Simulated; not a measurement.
# How long does r²SCAN take for C2H6BKO?

C2H6BKO has 11 atoms, and is taken here as neutral and with spin multiplicity 1. A run at the r²SCAN-D4/def2-SVP level (110 basis functions) took 5.4 s, on 2 threads of an AMD EPYC (Zen 3). Every run below took under ten seconds.

Neighbour distances include: K–C 2.74 Å, K–B 2.82 Å, C–O 1.39 Å, B–O 1.40 Å. Single points, run with an electronic-structure code. Each one ran with 2 threads of an AMD EPYC (Zen 3).

| Method | Basis | Energy (hartree) | Wall time | Notes |
| --- | --- | --- | --- | --- |
| r²SCAN-D4 | def2-SVP (110 functions) | −779.49230 | 5.4 s | no search from other starts |
| HF | STO-3G (39 functions) | −769.62371 | 1.2 s |  |

No cost ratio is given, since the runs differ in settings.

The r²SCAN-D4/def2-SVP run was launched with `dft run input.yaml --threads 2 --pin off --max-ram 4350MiB --events-out events.jsonl --progress --plain --runs-dir runs`.

Each time is the wall time of a single run on a host shared with other jobs, which makes it rough. The program was a development build of December 2026, and later builds may differ in speed. Unless noted, its times include a search for a lower state from other starts. The results hold for the settings shown, and need not be converged.
